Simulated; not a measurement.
# The cost of calculations on NbH2O2F3

NbH2O2F3 (SMILES [OH][Nb]([OH])([F])([F])[F]) has 8 atoms, and is taken here as neutral and with spin multiplicity 3, which need not be its ground state. A run at the PBE0/def2-TZVPD level (258 basis functions) took 64 s, on 2 threads of an Arm Neoverse V1. Every run below took under five minutes.

Neighbour distances: Nb–F 1.78 to 2.21 Å, Nb–O 1.76 to 2.19 Å, O–H 0.96 to 0.97 Å. Single points, computed with an electronic-structure code. Settings: unrestricted. Hardware for each run: 2 threads of an Arm Neoverse V1.
- r²SCAN-D4 (def2-SVP, 111 functions; no search from other starts; core potential): 5.1 s; energy −507.76556 hartree
- HF (STO-3G, 54 functions): 5.7 s; energy −4159.10287 hartree

No ratio is drawn from the two times, since the runs differ in settings.

Another geometry was used too. Neighbour distances: Nb–F 1.85 to 1.89 Å, Nb–O 1.85 to 1.88 Å, O–H 0.96 to 0.97 Å. Single point, computed with an electronic-structure code. Settings: def2-TZVPD (258 functions); unrestricted; core potential. PBE0 took 64 s on 2 threads of an Arm Neoverse V1. Result: energy −508.00196 hartree.

The PBE0/def2-TZVPD run was launched with `dft run input.yaml --threads 2 --pin off --max-ram 5220MiB --events-out events.jsonl --progress --plain --runs-dir runs`.

Each time is the wall time of a single run on a shared host, where other jobs can slow it. The program was a development build of December 2026, and later builds may differ in speed. Unless noted, its times include a search for a lower state from other starts. Results belong to these settings; their convergence is not shown here.
